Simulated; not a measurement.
# Timings for C22: PBE, RPA@PBE and more

C22 has 22 atoms, and is taken here with a charge of −1 and with spin multiplicity 2. A run at the RPA@PBE/def2-SVP level (308 basis functions) took 29 s, on one NVIDIA H100 GPU and 2 threads of an AMD EPYC 7R13 (Zen 3), building on an earlier run.

Neighbour distances: C–C 1.28 to 1.89 Å. Single points, computed with an electronic-structure code. Settings: unrestricted; no search from other starts; started from an earlier run. Each run used one NVIDIA H100 GPU and 2 threads of an AMD EPYC 7R13 (Zen 3).

| Method | Basis | Energy (hartree) | Correlation energy (hartree) | Wall time | Notes |
| --- | --- | --- | --- | --- | --- |
| PBE-D4 | def2-SVP (308 functions) | −836.07387 | – | 47 s |  |
| r²SCAN-D4 | def2-TZVP (682 functions) | −837.45713 | – | 28 s | density fitting |
| PBE0-D4 | def2-SVP (308 functions) | −836.04883 | – | 19 s |  |
| MP2 | def2-SVP (308 functions) | −834.16242 | −2.41371 | 18 s | 22 frozen orbitals |
| RPA@PBE | def2-SVP (308 functions) | −835.55780 | −4.19494 | 29 s | 22 frozen orbitals |

No ratio to PBE-D4/def2-SVP is drawn for the higher levels, because of different settings or a start from an earlier run. ⟨S²⟩ of the unrestricted determinant reaches 5.92, against 0.75 for a pure spin state. A busy host probably lengthened these runs.

The RPA@PBE/def2-SVP run was launched with `dft run in.yaml --threads 2 --pin off --events-out ev --progress --plain --max-ram 32768MiB --backend cuda --devices 0, --max-vram 18GiB`.

Each time is the wall time of a single run on a shared host, where other jobs can slow it. Other jobs may have used the GPU too. The program was a development build of December 2026, and later builds may differ in speed. The results hold for the settings shown, and need not be converged.
